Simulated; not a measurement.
# Timings for C2H5AlCl: HF and r²SCAN

C2H5AlCl (SMILES [CH2][CH2][AlH][Cl]) has 9 atoms, and is taken here as neutral and with spin multiplicity 2. A run at the r²SCAN-D4/def2-SVP level (89 basis functions) needed 3.6 s, on 2 threads of an Arm Neoverse V1. Every run below took under ten seconds.

Neighbour distances include: Al–Cl 2.02 Å, Al–C 2.10 Å, C–C 1.43 Å, Al–H 1.55 Å. Single points, run with an electronic-structure code. Settings: unrestricted. Each one ran with 2 threads of an Arm Neoverse V1.
- r²SCAN-D4 (def2-SVP, 89 functions; no search from other starts): 3.6 s; energy −781.46532 hartree
- HF (STO-3G, 33 functions): 0.18 s; energy −771.35005 hartree

No ratio is drawn from the two times, since the runs differ in settings.

The r²SCAN-D4/def2-SVP run was launched with `dft run input.yaml --threads 2 --pin off --max-ram 4350MiB --events-out events.jsonl --progress --plain --runs-dir runs`.

Times are wall-clock times, each measured once on a shared host, where other jobs can slow it. The program was a development build of December 2026, and later builds may differ in speed. Unless noted, its times include a search for a lower state from other starts. The results hold for the settings shown, and need not be converged.
